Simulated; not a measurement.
# How long does CCSD(T) take for H3S3?

H3S3 has 6 atoms, and is taken here with a charge of +1 and with spin multiplicity 1. A run at the CCSD(T)/def2-TZVPP level (168 basis functions) took 28 s, on 2 threads of an Arm Neoverse V2.

Neighbour distances: S–S 1.88 Å, S–H 1.35 to 1.37 Å. No bond of normal length joins H2S and HS2, which come within 2.63 Å. Single points, run with an electronic-structure code. Settings: def2-TZVPP (168 functions). Hardware for each run: 2 threads of an Arm Neoverse V2.
- PBE-D4: 2.0 s; energy −1195.59400 hartree
- r²SCAN-D4: 4.9 s; energy −1196.01274 hartree
- B3LYP-D4: 2.7 s; energy −1196.15343 hartree
- PBE0-D4: 2.4 s; energy −1195.67479 hartree, HOMO–LUMO gap 3.17 eV
- ωB97M-V: 8.0 s; energy −1196.00810 hartree
- CCSD(T) (15 frozen orbitals): 28 s; energy −1194.66432 hartree, correlation energy −0.62585 hartree

At the same numerical settings on the same kind of machine, r²SCAN-D4 took about 2.4 times as long as PBE-D4, ωB97M-V about 4.0 times and CCSD(T) about 14 times.

The CCSD(T) run was launched with `dft run in.yaml --threads 2 --pin off --events-out ev --progress --plain --max-ram 4352MiB`.

Times are wall-clock times, each measured once on a host shared with other jobs, which makes it rough. The program was a development build of December 2026, and later builds may differ in speed. Unless noted, its times include a search for a lower state from other starts. Results belong to these settings; their convergence is not shown here.
